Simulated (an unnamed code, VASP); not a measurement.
# PdAuCl3: results and run times by method

The system is a crystal of composition PdAuCl3. A relaxation of cell and atoms at the r²SCAN+rVV10 level (10 atoms, 6×6×6 k mesh) took 56 s in the unnamed code, on 4 threads of an Intel Xeon 6975P-C (Granite Rapids).

Starting cell: 10 atoms, space group I4/mcm, edges of 6.711 Å, angles of 118.4°, 118.4° and 92.7°, 21.85 Å³ per atom. Relaxation of cell and atoms, run with the unnamed code. Settings: plane waves to 500 eV with PAW; a 6×6×6 k mesh; no spin polarisation. r²SCAN+rVV10 took 56 s on 4 threads of an Intel Xeon 6975P-C (Granite Rapids). Result: relaxed volume 22.20 Å³/atom, no gap.

The cell is the same as at the start above. Single point with forces, stress and fields on a grid, computed with VASP 6.6.1. Settings: plane waves to 520 eV with PAW (Au, Cl, Pd); a 4×4×4 k mesh; no spin polarisation; PBEsol. Result: no gap, pressure −0.1 GPa.

The r²SCAN+rVV10 run was launched with `dft run input.yaml --threads 4 --pin off --max-ram 4608MiB --backend cpu --events-out ev --progress --plain --runs-dir out`.

Times are wall-clock times, each measured once on a shared host, where other jobs can slow it. The times of the unnamed code are those of a development build of December 2026. The results hold for the settings shown, and need not be converged.
